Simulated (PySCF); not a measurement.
# How long does PBE0 take for C4H4F3O?

C4H4F3O (SMILES [O-]C=CCC(F)(F)F) has 12 atoms, and is taken here with a charge of −1 and with spin multiplicity 1. A TDDFT calculation at the PBE0/def2-SVPD level (204 basis functions) finished in 32 s in PySCF, on 1 thread of an Arm Neoverse V1. Every run below took under a minute.

Neighbour distances: C–F 1.34 to 1.37 Å, C–O 1.26 Å, C–C 1.36 to 1.51 Å, C–H 1.08 to 1.13 Å. TDDFT calculations with polarisability, computed with PySCF 2.14.0 (with in-house routines). Settings: density fitting. Hardware for each run: 1 thread of an Arm Neoverse V1.

| Method | Basis | Lowest singlet excitation (eV) | HOMO–LUMO gap (eV) | Wall time | Notes |
| --- | --- | --- | --- | --- | --- |
| PBE0 | def2-SVPD (204 functions) | 3.81 | 4.71 | 32 s | 6 singlets and 2 triplets; also fields on a grid |
| ωB97X-D | Sadlej pVTZ (228 functions) | 3.01 | 6.10 | 40 s | 3 singlets and 5 triplets |

No ratio is drawn from the two times, since the runs differ in settings.

Times are wall-clock times, each measured once on a shared host, where other jobs can slow it. Results belong to these settings; their convergence is not shown here.
